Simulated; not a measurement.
# What revPBE and ωB97M-V cost for C4H7NO

C4H7NO has 13 atoms, and is taken here with a charge of +1 and with spin multiplicity 2. A run at the ωB97M-V/cc-pVTZ-DK level (278 basis functions) finished in 96 s, on 4 threads of an Arm Neoverse V2.

Neighbour distances: C–O 1.28 to 1.48 Å, C–N 1.16 Å, C–C 1.50 to 1.51 Å, C–H 1.09 Å. Single point, run with an electronic-structure code. Settings: cc-pVTZ-DK (278 functions); unrestricted; density fitting. ωB97M-V took 96 s on 4 threads of an Arm Neoverse V2. Result: energy −286.31378 hartree.

Another geometry was used too. Neighbour distances: C–O 1.37 to 1.49 Å, C–N 0.99 Å, C–C 1.51 to 1.63 Å, C–H 0.88 to 1.31 Å. The geometry need not be a minimum. Single point, computed with an electronic-structure code. Settings: aug-cc-pVDZ (201 functions); unrestricted. revPBE-D4 took 9.0 s on 4 threads of an Arm Neoverse V2. Result: energy −285.94048 hartree.

The ωB97M-V/cc-pVTZ-DK run was launched with `dft run in.yaml --threads 4 --pin off --events-out ev --progress --plain --max-ram 10444MiB`.

Times are wall-clock times, each measured once on a shared host, where other jobs can slow it. The program was a development build of December 2026, and later builds may differ in speed. Unless noted, its times include a search for a lower state from other starts. Results belong to these settings; their convergence is not shown here.
